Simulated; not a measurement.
# C2H3BrInN: results and run times by method

C2H3BrInN (SMILES [Br][InH][CH]1C=N1) has 8 atoms, and is taken here as neutral and with spin multiplicity 1. A run at the CCSD(T)/def2-TZVPP level (233 basis functions) needed 2.3 min, on 4 threads of an Intel Xeon Platinum 8488C (Sapphire Rapids). Every run below took under five minutes.

Neighbour distances include: In–Br 2.50 Å, In–C 2.13 Å, C–N 1.24 to 1.56 Å, C–C 1.45 Å. Single points, run with an electronic-structure code. Settings: core potential. Hardware for each run: 4 threads of an Intel Xeon Platinum 8488C (Sapphire Rapids).

| Method | Basis | Energy (hartree) | Correlation energy (hartree) | HOMO–LUMO gap (eV) | Dipole (D) | Wall time | Notes |
| --- | --- | --- | --- | --- | --- | --- | --- |
| LDA | def2-TZVPP (233 functions) | −2892.02778 | – | 3.62 | – | 1.0 s |  |
| revPBE-D4 | def2-TZVPP (233 functions) | −2896.88019 | – | 3.79 | – | 1.4 s |  |
| B97M-V | def2-TZVPP (233 functions) | −2896.59974 | – | 4.03 | – | 5.5 s |  |
| r²SCAN-D4 | def2-TZVPP (233 functions) | −2897.04656 | – | 4.18 | 3.46 | 3.2 s | also forces |
| CAM-B3LYP-D4 | def2-TZVPP (233 functions) | −2897.10303 | – | 7.73 | – | 4.2 s |  |
| HSE06-D4 | def2-TZVPP (233 functions) | −2896.61124 | – | 4.86 | – | 3.2 s |  |
| PBE0-D4 | def2-TZVPP (233 functions) | −2896.61547 | – | 5.62 | – | 2.5 s |  |
| PBE-QIDH | def2-TZVPP (233 functions) | −2896.07185 | – | – | – | 5.0 s | 16 frozen orbitals |
| MP2 | def2-QZVPP (432 functions) | −2895.23028 | −1.61227 | – | – | 24 s | 16 frozen orbitals |
| RPA@PBE | def2-TZVPP (233 functions) | −2895.10851 | −1.61329 | – | – | 4.4 s | 16 frozen orbitals |
| CCSD(T) | def2-TZVPP (233 functions) | −2894.69015 | −1.12841 | – | – | 2.3 min | 16 frozen orbitals |

On like hardware and at like settings, PBE-QIDH/def2-TZVPP took about 5.0 times as long as LDA/def2-TZVPP, RPA@PBE/def2-TZVPP about 4.4 times and CCSD(T)/def2-TZVPP about 140 times. No ratio to LDA/def2-TZVPP is drawn for r²SCAN-D4/def2-TZVPP or MP2/def2-QZVPP, since the runs differ in settings.

The CCSD(T)/def2-TZVPP run was launched with `dft run in.yaml --threads 4 --pin off --events-out ev --progress --plain --max-ram 10444MiB`.

Each time is the wall time of a single run on a host shared with other jobs, which makes it rough. The program was a development build of December 2026, and later builds may differ in speed. Unless noted, its times include a search for a lower state from other starts. Results belong to these settings; their convergence is not shown here.
